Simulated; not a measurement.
# What PBE and RPA@PBE cost for Ga7

Ga7 has 7 atoms, and is taken here with a charge of −1 and with spin multiplicity 1. A run at the RPA@PBE/def2-SVPD level (266 basis functions) needed 32 s, on 4 threads of an AMD EPYC 7R43 (Zen 3), building on an earlier run. Every run below took under a minute.

Neighbour distances: Ga–Ga 2.44 to 2.95 Å. Single points, computed with an electronic-structure code. Settings: no search from other starts. Hardware for each run: 4 threads of an AMD EPYC 7R43 (Zen 3).
- PBE-D4 (def2-SVPD, 266 functions; started from an earlier run): 7.5 s; energy −13470.49559 hartree, HOMO–LUMO gap 0.78 eV
- r²SCAN-D4 (def2-SVP, 224 functions; started from an earlier run; also forces): 12 s; energy −13472.43660 hartree, HOMO–LUMO gap 0.95 eV
- HF (def2-SVPD, 266 functions; also forces): 26 s; energy −13461.01786 hartree
- PBE0-D4 (def2-SVPD, 266 functions; started from an earlier run): 21 s; energy −13470.73144 hartree, HOMO–LUMO gap 1.91 eV
- RPA@PBE (def2-SVPD, 266 functions; 63 frozen orbitals; started from an earlier run): 32 s; energy −13463.06296 hartree, correlation energy −2.12782 hartree

No ratio to PBE-D4/def2-SVPD is drawn for r²SCAN-D4/def2-SVP, PBE0-D4/def2-SVPD or RPA@PBE/def2-SVPD, because of different settings or a start from an earlier run.

The RPA@PBE/def2-SVPD run was launched with `dft run in.yaml --threads 4 --pin off --events-out ev --progress --plain --max-ram 4787MiB`.

Each time is the wall time of a single run on a shared host, where other jobs can slow it. The times of the program are those of a development build of December 2026. The results hold for the settings shown, and need not be converged.
